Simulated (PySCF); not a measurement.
# What PBE and PBE0 cost for C6H6FS2

C6H6FS2 (SMILES Cc1sc([S-])c(C)c1F) has 15 atoms, and is taken here with a charge of −1 and with spin multiplicity 1. An NMR calculation at the PBE0/pcSseg-1 level (197 basis functions) needed 35 s in PySCF, on 1 thread of an Intel Xeon at 2.6 GHz.

Neighbour distances: C–S 1.67 to 1.79 Å, C–F 1.37 Å, C–C 1.36 to 1.50 Å, C–H 1.09 Å. NMR calculations, computed with PySCF 2.14.0 (with in-house routines). Settings: density fitting. Each run used 1 thread of an Intel Xeon at 2.6 GHz.
- PBE (6-31G, 101 functions): 24 s; mean C shielding 108.1 ppm, mean H shielding 30.98 ppm, HOMO–LUMO gap 3.06 eV
- PBE0 (pcSseg-1, 197 functions; also field gradients and a triplet excitation): 35 s; mean C shielding 90.8 ppm, mean H shielding 29.64 ppm, HOMO–LUMO gap 4.57 eV

No ratio is drawn from the two times, since the runs differ in settings.

Each time is the wall time of a single run on a host shared with other jobs, which makes it rough. The results hold for the settings shown, and need not be converged.
